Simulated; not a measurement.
# Timings for BeGaBSi: PBE0 and CCSD(T)

BeGaBSi has 4 atoms, and is taken here as neutral and with spin multiplicity 1. A run at the CCSD(T)/def2-TZVPP level (140 basis functions) needed 75 s, on 1 thread of an Arm Neoverse N1. Every run below took under five minutes.

Neighbour distances include: Ga–B 2.01 Å, Be–Ga 2.21 Å, B–Si 1.86 Å, Be–Si 2.11 Å. Single points, run with an electronic-structure code. Hardware for each run: 1 thread of an Arm Neoverse N1.
- PBE0 (def2-TZVPD, 156 functions; also forces): 13 s; energy −2253.37461 hartree, HOMO–LUMO gap 2.47 eV, dipole 1.94 D
- CCSD(T) (def2-TZVPP, 140 functions; 15 frozen orbitals): 75 s; energy −2251.87710 hartree, correlation energy −0.54726 hartree

No cost ratio is given, since the runs differ in settings.

The CCSD(T)/def2-TZVPP run was launched with `dft run input.yaml --threads 1 --pin off --max-ram 2610MiB --events-out events.jsonl --progress --plain --runs-dir runs`.

Each time is the wall time of a single run on a shared host, where other jobs can slow it. The times of the program are those of a development build of December 2026. Unless noted, its times include a search for a lower state from other starts. Results belong to these settings; their convergence is not shown here.
